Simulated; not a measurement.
# Timings for AsHS: PBE, CCSD(T) and more

AsHS has 3 atoms, and is taken here as neutral and with spin multiplicity 1. A run at the CCSD(T)/def2-QZVPP level (189 basis functions) needed 22 s, on 1 thread of an Arm Neoverse V2. Every run below took under five minutes.

Neighbour distances: As–S 2.10 Å, S–H 1.36 Å. Single points, computed with an electronic-structure code. Settings: def2-QZVPP (189 functions). Each one ran with 1 thread of an Arm Neoverse V2.

| Method | Energy (hartree) | Correlation energy (hartree) | Wall time | Notes |
| --- | --- | --- | --- | --- |
| BLYP | −2634.77082 | – | 20 s | unrestricted |
| PBE | −2634.21127 | – | 21 s | unrestricted |
| B97M-V | −2634.19227 | – | 80 s | unrestricted |
| r²SCAN | −2634.67691 | – | 54 s | unrestricted |
| HF | −2632.37414 | – | 29 s | unrestricted |
| B3LYP | −2634.77601 | – | 36 s | unrestricted |
| PBE0 | −2634.30178 | – | 26 s | unrestricted |
| ωB97M-V | −2634.56133 | – | 76 s | unrestricted |
| B2PLYP | −2634.17675 | – | 35 s | 19 frozen orbitals; unrestricted |
| CCSD(T) | −2632.71295 | −0.36354 | 22 s | 19 frozen orbitals |

No ratio to PBE is drawn for the higher levels, because of different settings or searches for a lower state. ⟨S²⟩ of the unrestricted determinant reaches 0.96, against 0.00 for a pure spin state.

The CCSD(T) run was launched with `dft run in.yaml --threads 1 --pin off --events-out ev --progress --plain --max-ram 2393MiB`.

Each time is the wall time of a single run on a host shared with other jobs, which makes it rough. The times of the program are those of a development build of December 2026. Unless noted, its times include a search for a lower state from other starts. Results belong to these settings; their convergence is not shown here.
